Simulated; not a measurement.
# How long does PBE0 take for TiNH2F3?

TiNH2F3 has 7 atoms, and is taken here with a charge of −1 and with spin multiplicity 2. A run at the PBE0-D4/def2-TZVPD level (223 basis functions) took 17 s, on 4 threads of an Arm Neoverse V1, building on an earlier run. Every run below took under a minute.

Neighbour distances: Ti–F 1.74 to 1.75 Å, Ti–N 1.84 Å, N–H 1.02 Å. Single points, run with an electronic-structure code. Settings: def2-TZVPD (223 functions); unrestricted; no search from other starts; started from an earlier run. Hardware for each run: 4 threads of an Arm Neoverse V1.
- PBE-D4: 13 s; energy −1204.83189 hartree
- r²SCAN-D4: 16 s; energy −1205.21008 hartree
- PBE0-D4: 17 s; energy −1204.83417 hartree

No ratio to PBE-D4 is drawn for r²SCAN-D4 or PBE0-D4, because of a start from an earlier run. The highest filled level lies above zero in at least one run, where the extra charge is then held only by the finite basis.

The PBE0-D4 run was launched with `dft run in.yaml --threads 4 --pin off --events-out ev --progress --plain --max-ram 3916MiB`.

Times are wall-clock times, each measured once on a shared host, where other jobs can slow it. The program was a development build of December 2026, and later builds may differ in speed. Results belong to these settings; their convergence is not shown here.
